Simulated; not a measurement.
# Timings for ZrB63N64: PBEsol and HSE06

The system is a supercell of composition ZrB63N64. A run at the HSE06 level (128 atoms, 1×1×1 shifted k mesh) finished in 54 s, on one NVIDIA GB300 GPU and 8 threads of an Arm Neoverse V2. Every run below took under a minute.

Cell: 128 atoms, edges of 10.199 Å, angles of 60°, 5.86 Å³ per atom. Single point with forces, populations and analysis of states, computed with an electronic-structure code. Settings: plane waves to 420 eV with PAW; a 1×1×1 shifted k mesh; spin-polarised; symmetry off. HSE06 took 54 s on one NVIDIA GB300 GPU and 8 threads of an Arm Neoverse V2. Result: gap 1.36 eV, largest force 0.302 eV/Å, net moment 1.00 μB.

Starting cell: 128 atoms, edges of 10.199 Å, angles of 60°, 5.86 Å³ per atom. Its atoms' positions may differ from those above. Relaxation of the atoms, run with an electronic-structure code. Further output: populations. Settings: plane waves to 420 eV with PAW; a 1×1×1 shifted k mesh; spin-polarised; symmetry off. PBEsol took 22 s on one NVIDIA GB300 GPU and 8 threads of an Arm Neoverse V2. Result: gap 0.36 eV, net moment 1.00 μB.

The HSE06 run was launched with `dft run in.yaml --threads 8 --pin off --max-ram 118750MiB --runs-dir r --events-out ev --progress --plain --backend cuda --devices 0,`.

Times are wall-clock times, each measured once on a host shared with other jobs, which makes it rough. Other jobs may have used the GPU too. The program was a development build of December 2026, and later builds may differ in speed. With spin, its times can include a search for a lower state. Gaps lie between the cell's highest filled and lowest empty level on the k mesh. The 1×1×1 mesh is coarse, and a denser one would cost more. The results hold for the settings shown, and need not be converged.
